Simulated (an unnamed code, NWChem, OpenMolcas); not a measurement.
# AlH2O2F: results and run times by method

AlH2O2F has 6 atoms, and is taken here as neutral and with spin multiplicity 1. A run at the CCSD(T)/def2-QZVPP level (293 basis functions) finished in 11 s in the unnamed code, on one NVIDIA H100 GPU and 2 threads of an AMD EPYC 7R13 (Zen 3).

Neighbour distances: Al–F 1.65 Å, Al–O 1.69 Å, O–H 0.96 Å. Single points, computed with the unnamed code.

| Method | Basis | Energy (hartree) | Dipole (D) | Wall time | Hardware | Notes |
| --- | --- | --- | --- | --- | --- | --- |
| LDA | def2-TZVPP | −491.47987 | 3.74 | 0.84 s | 2 threads, AMD EPYC 7R13 (Zen 3) | also forces |
| PBE-D4 | def2-TZVPP | −493.85503 | 3.62 | 1.3 s | 2 threads, AMD EPYC 7R13 (Zen 3) | also forces |
| B97M-V | def2-TZVPP | −494.10036 | 3.65 | 4.0 s | 2 threads, AMD EPYC 7R13 (Zen 3) | also forces |
| r²SCAN-D4 | def2-TZVPP | −494.10793 | 3.70 | 2.1 s | 2 threads, AMD EPYC 7R13 (Zen 3) | also forces |
| B3LYP-D4 | def2-TZVPP | −494.27590 | 3.74 | 1.8 s | 2 threads, AMD EPYC 7R13 (Zen 3) | also forces |
| PBE0-D4 | def2-TZVPP | −493.87458 | 3.75 | 1.8 s | 2 threads, AMD EPYC 7R13 (Zen 3) | also forces |
| ωB97M-V | def2-TZVPP | −494.16625 | 3.74 | 5.1 s | 2 threads, AMD EPYC 7R13 (Zen 3) | also forces |
| PBE-QIDH | def2-TZVPP | −493.75982 | – | 2.6 s | 2 threads, AMD EPYC 7R13 (Zen 3) |  |
| MP2 | def2-TZVPP | −493.38471 | – | 1.2 s | 2 threads, AMD EPYC 7R13 (Zen 3) |  |
| CCSD(T) | def2-TZVPP | −493.41398 | – | 7.7 s | 1 × NVIDIA H100 + 2 threads, AMD EPYC 7R13 (Zen 3) |  |
| CCSD(T) | def2-QZVPP (293 functions) | −493.50300 | – | 11 s | 1 × NVIDIA H100 + 2 threads, AMD EPYC 7R13 (Zen 3) |  |

On like hardware and at like settings, r²SCAN-D4/def2-TZVPP took about 1.7 times as long as PBE-D4/def2-TZVPP, and ωB97M-V/def2-TZVPP about 4.0 times. No ratio to PBE-D4/def2-TZVPP is drawn for some of the others, since the runs differ in hardware or settings.

Another geometry was used too. Neighbour distances: Al–F 1.65 Å, Al–O 1.68 Å, O–H 0.96 Å. Single points, computed with the unnamed code. Settings: def2-TZVPP. Hardware for each run: 2 threads of an Intel Xeon Platinum 8488C (Sapphire Rapids).

| Method | Energy (hartree) | Correlation energy (hartree) | Wall time | Notes |
| --- | --- | --- | --- | --- |
| PBE-D4 | −493.85671 | – | 1.0 s |  |
| RPA@PBE | −493.74629 | −1.21628 | 2.6 s | 8 frozen orbitals |

At the same numerical settings on the same kind of machine, RPA@PBE took about 2.6 times as long as PBE-D4.

Neighbour distances: Al–F 1.65 Å, Al–O 1.68 Å, O–H 0.96 Å. Single points, run with NWChem 7.3.0.

| Method | Basis | Energy (hartree) | Correlation energy (hartree) | HOMO–LUMO gap (eV) | Dipole (D) | Hardware | Notes |
| --- | --- | --- | --- | --- | --- | --- | --- |
| BLYP-D3(BJ) | def2-SVP (70 functions) | −493.80240 | – | – | 0.79 | 1 thread, Intel Xeon Platinum 8559C (Emerald Rapids) |  |
| B3LYP | 6-31G* (68 functions) | −494.09216 | – | 7.71 | 1.05 | 1 thread, Intel Xeon 6975P-C (Granite Rapids) | Cartesian functions; also forces |
| MP2 | def2-SVPD (109 functions) | −492.84767 | −0.65691 | – | – | 1 thread, Intel Xeon 6975P-C (Granite Rapids) | 8 frozen orbitals; also forces |

No ratio to BLYP-D3(BJ)/def2-SVP is drawn for B3LYP/6-31G* or MP2/def2-SVPD, since the runs differ in hardware and settings.

The geometry is the same as just above. Single points, run with OpenMolcas 26.06. Hardware for each run: 1 thread of an Arm Neoverse V2.

| Method | Basis | Energy (hartree) | Correlation energy (hartree) | HOMO–LUMO gap (eV) | Dipole (D) | Notes |
| --- | --- | --- | --- | --- | --- | --- |
| SVWN5 | def2-TZVP (142 functions) | −491.49118 | – | 5.98 | 0.75 | also forces |
| r²SCAN | 6-31G** (70 functions) | −493.94120 | – | 6.76 | 1.01 | also forces |
| HF | def2-SVP (70 functions) | −492.16018 | – | 15.89 | 1.09 | also forces |
| PBE0 | def2-SVP (70 functions) | −493.45940 | – | 8.49 | 0.89 | also forces |
| MP2 | def2-SVPD (109 functions) | −492.84767 | −0.65691 | – | – | 8 frozen orbitals |

The MP2/def2-SVPD (OpenMolcas) run was launched with `pymolcas job.inp > job.log`.

Times are wall-clock times, each measured once on a shared host, where other jobs can slow it. Other jobs may have used the GPU too. The times of the unnamed code are those of a development build of December 2026. Unless noted, its times include a search for a lower state from other starts. Results belong to these settings; their convergence is not shown here.
